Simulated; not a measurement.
# How long does r²SCAN take for ZnAlNF?

ZnAlNF has 4 atoms, and is taken here with a charge of −1 and with spin multiplicity 3, which need not be its ground state. A run at the r²SCAN-D4/def2-SVPD level (101 basis functions) took 6.6 s, on 1 thread of an Intel Xeon Platinum 8259CL (Cascade Lake). Every run below took under a minute.

Neighbour distances: Zn–N 1.95 Å, Al–F 1.80 Å, Al–N 1.75 Å. Single points, run with an electronic-structure code. Settings: unrestricted. Each run used 1 thread of an Intel Xeon Platinum 8259CL (Cascade Lake).
- r²SCAN-D4 (def2-SVPD, 101 functions; no search from other starts): 6.6 s; energy −2175.92726 hartree
- HF (STO-3G, 37 functions): 25 s; energy −2148.09099 hartree

No ratio is drawn from the two times, since the runs differ in settings. ⟨S²⟩ of the unrestricted determinant reaches 3.82, against 2.00 for a pure spin state.

The r²SCAN-D4/def2-SVPD run was launched with `dft run input.yaml --threads 1 --pin off --max-ram 2610MiB --events-out events.jsonl --progress --plain --runs-dir runs`.

Times are wall-clock times, each measured once on a shared host, where other jobs can slow it. The program was a development build of December 2026, and later builds may differ in speed. Unless noted, its times include a search for a lower state from other starts. Results belong to these settings; their convergence is not shown here.
